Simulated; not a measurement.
How long does CCSD(T) take for C4F9?

C4F9 (SMILES FC(F)(F)[C-](C(F)(F)F)C(F)(F)F) has 13 atoms, and is taken here with a charge of −1 and with spin multiplicity 1. A run at the CCSD(T)/def2-TZVPPD level (508 basis functions) took 2.6 min, on one NVIDIA H100 GPU and 4 threads of an AMD EPYC 7R13 (Zen 3). Every run below took under five minutes.

Neighbour distances: C–F 1.35 to 1.38 Å, C–C 1.45 Å. Single points, computed with an electronic-structure code. Each one ran with one NVIDIA H100 GPU and 4 threads of an AMD EPYC 7R13 (Zen 3).

Method      Basis                        Energy (hartree)  Correlation energy (hartree)  HOMO–LUMO gap (eV)  Wall time  Notes
LDA         def2-TZVPPD (508 functions)  −1044.56976       –                             4.33                6.0 s
BLYP-D4     def2-TZVPPD (508 functions)  −1051.47871       –                             3.88                5.5 s
B97M-V      def2-TZVPPD (508 functions)  −1051.24954       –                             4.45                8.0 s
r²SCAN-D4   def2-TZVPPD (508 functions)  −1051.13344       –                             4.85                4.6 s      also forces
HSE06-D4    def2-TZVPPD (508 functions)  −1050.51142       –                             5.13                4.6 s
PBE0-D4     def2-TZVPPD (508 functions)  −1050.55505       –                             5.80                4.6 s
r²SCAN0-D4  def2-TZVPPD (508 functions)  −1050.98784       –                             6.35                11 s
B2PLYP      def2-TZVPPD (508 functions)  −1050.97328       –                             –                   9.0 s      13 frozen orbitals
MP2         def2-QZVPPD (846 functions)  −1050.10470       −3.13650                      –                   7.0 s      13 frozen orbitals
RPA@PBE     def2-TZVPPD (508 functions)  −1051.05715       −4.30439                      –                   13 s       13 frozen orbitals
CCSD(T)     def2-TZVPPD (508 functions)  −1049.92252       −2.99490                      –                   2.6 min    13 frozen orbitals

No ratio to LDA/def2-TZVPPD is drawn for the higher levels, because of different settings or a GPU on a shared host.

The CCSD(T)/def2-TZVPPD run was launched with:
    dft run in.yaml --threads 4 --pin off --events-out ev --progress --plain --max-ram 66560MiB --backend cuda --devices 0, --max-vram 37GiB

Times are wall-clock times, each measured once on a shared host, where other jobs can slow it. Other jobs may have used the GPU too. The times of the program are those of a development build of December 2026. Unless noted, its times include a search for a lower state from other starts. Results belong to these settings; their convergence is not shown here.
